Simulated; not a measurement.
# Timings for Ge7S6: PBE, PBE0 and more

Ge7S6 has 13 atoms, and is taken here as neutral and with spin multiplicity 1. A run at the PBE0-D4/def2-SVP level (332 basis functions) finished in 96 s, on 4 threads of an Arm Neoverse N1, building on an earlier run. Every run below took under five minutes.

Neighbour distances: Ge–Ge 2.55 to 2.74 Å, Ge–S 2.14 to 2.64 Å. Single points, computed with an electronic-structure code. Settings: no search from other starts. Each run used 4 threads of an Arm Neoverse N1.

| Method | Basis | Energy (hartree) | HOMO–LUMO gap (eV) | Dipole (D) | Wall time | Notes |
| --- | --- | --- | --- | --- | --- | --- |
| PBE-D4 | def2-SVP (332 functions) | −16922.90462 | 1.71 | 2.35 | 26 s | started from an earlier run; also forces |
| r²SCAN-D4 | def2-SVP (332 functions) | −16925.85588 | 1.90 | – | 68 s | started from an earlier run |
| HF | 6-31G (267 functions) | −16910.36660 | 7.41 | – | 43 s |  |
| B3LYP-D4 | 6-31G (267 functions) | −16926.34923 | 2.81 | – | 52 s |  |
| PBE0-D4 | def2-SVP (332 functions) | −16923.41457 | 3.04 | – | 96 s | started from an earlier run |

With matching settings and hardware, B3LYP-D4/6-31G took about 1.2 times as long as HF/6-31G. No ratio to HF/6-31G is drawn for PBE0-D4/def2-SVP, since the runs differ in settings.

The PBE0-D4/def2-SVP run was launched with `dft run in.yaml --threads 4 --pin off --events-out ev --progress --plain --max-ram 6963MiB`.

Times are wall-clock times, each measured once on a shared host, where other jobs can slow it. The program was a development build of December 2026, and later builds may differ in speed. Results belong to these settings; their convergence is not shown here.
